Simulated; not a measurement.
# How long does CCSD(T) take for MgNH2?

MgNH2 has 4 atoms, and is taken here with a charge of +1 and with spin multiplicity 3, which need not be its ground state. A run at the CCSD(T)/def2-QZVPP level (180 basis functions) needed 19 s, on 4 threads of an Arm Neoverse V1. Every run below took under five minutes.

Neighbour distances: Mg–N 1.87 Å, Mg–H 1.69 Å, N–H 1.01 Å. Single points, run with an electronic-structure code. Settings: def2-QZVPP (180 functions); unrestricted.

| Method | Energy (hartree) | Correlation energy (hartree) | Wall time | Hardware | Notes |
| --- | --- | --- | --- | --- | --- |
| BLYP | −255.65842 | – | 27 s | 1 thread, Arm Neoverse V1 |  |
| PBE | −255.46686 | – | 25 s | 1 thread, Arm Neoverse V1 |  |
| B97M-V | −255.61314 | – | 96 s | 1 thread, Arm Neoverse V1 |  |
| r²SCAN | −255.60661 | – | 60 s | 1 thread, Arm Neoverse V1 |  |
| HF | −254.94025 | – | 12 s | 1 thread, Arm Neoverse V1 |  |
| B3LYP | −255.68569 | – | 32 s | 1 thread, Arm Neoverse V1 |  |
| PBE0 | −255.49045 | – | 20 s | 1 thread, Arm Neoverse V1 |  |
| ωB97M-V | −255.62523 | – | 33 s | 1 thread, Arm Neoverse V1 |  |
| B2PLYP | −255.50963 | – | 20 s | 1 thread, Arm Neoverse V1 | 6 frozen orbitals |
| CCSD(T) | −255.14417 | −0.20391 | 19 s | 4 threads, Arm Neoverse V1 | 6 frozen orbitals |

No ratio to PBE is drawn for the higher levels, because of different hardware or searches for a lower state.

The CCSD(T) run was launched with `dft run in.yaml --threads 4 --pin off --events-out ev --progress --plain --max-ram 9574MiB`.

Times are wall-clock times, each measured once on a host shared with other jobs, which makes it rough. The times of the program are those of a development build of December 2026. Unless noted, its times include a search for a lower state from other starts. The results hold for the settings shown, and need not be converged.
